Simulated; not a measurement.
# The cost of calculations on C5H5ClO2S

C5H5ClO2S (SMILES CC1=CS(=O)(=O)C(Cl)=C1) has 14 atoms, and is taken here as neutral and with spin multiplicity 1. A run at the r²SCAN-D4/def2-SVP level (159 basis functions) finished in 2.9 s, on 4 threads of an Arm Neoverse V1.

Neighbour distances include: S–O 1.43 Å, C–Cl 1.68 Å, C–S 1.79 to 1.83 Å, C–C 1.33 to 1.49 Å. Single points, run with an electronic-structure code. Each one ran with 4 threads of an Arm Neoverse V1.
- r²SCAN-D4 (def2-SVP, 159 functions; no search from other starts): 2.9 s; energy −1201.49758 hartree
- HF (STO-3G, 58 functions): 0.34 s; energy −1184.91336 hartree

No ratio is drawn from the two times, since the runs differ in settings.

The r²SCAN-D4/def2-SVP run was launched with `dft run input.yaml --threads 4 --pin off --max-ram 7830MiB --events-out events.jsonl --progress --plain --runs-dir runs`.

Each time is the wall time of a single run on a shared host, where other jobs can slow it. The times of the program are those of a development build of December 2026. Unless noted, its times include a search for a lower state from other starts. Results belong to these settings; their convergence is not shown here.
